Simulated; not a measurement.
# What LDA and PBE0 cost for AlSiH6F

AlSiH6F has 9 atoms, and is taken here as neutral and with spin multiplicity 1. A geometry optimisation at the PBE0-D4/def2-SVP level (80 basis functions) needed 31 s, on 1 thread of an Intel Xeon Platinum 8488C (Sapphire Rapids).

Neighbour distances at the start: Al–Si 2.36 Å, Si–H 1.50 to 1.52 Å, Al–H 1.59 Å, F–H 0.93 Å. No bond of normal length joins AlSiH5 and HF, which come within 1.82 Å. Geometry optimisation, run with an electronic-structure code. Settings: def2-SVP (80 functions). PBE0-D4 took 31 s on 1 thread of an Intel Xeon Platinum 8488C (Sapphire Rapids). Result: energy −634.76771 hartree, dipole 1.40 D.

Neighbour distances at the start: Al–Si 2.35 Å, Si–H 1.51 to 1.54 Å, Al–H 1.60 Å, F–H 0.94 Å. No bond of normal length joins AlSiH5 and HF, which come within 1.73 Å. Geometry optimisation, computed with an electronic-structure code. Settings: def2-SVP (80 functions). LDA took 11 s on 1 thread of an Intel Xeon 6975P-C (Granite Rapids). Result: energy −632.18627 hartree, dipole 1.55 D.

The PBE0-D4 run was launched with `dft run input.yaml --threads 1 --pin off --max-ram 2048MiB --backend cpu --events-out ev --progress --plain --runs-dir out`.

Times are wall-clock times, each measured once on a host shared with other jobs, which makes it rough. The times of the program are those of a development build of December 2026. Unless noted, its times include a search for a lower state from other starts. The results hold for the settings shown, and need not be converged.
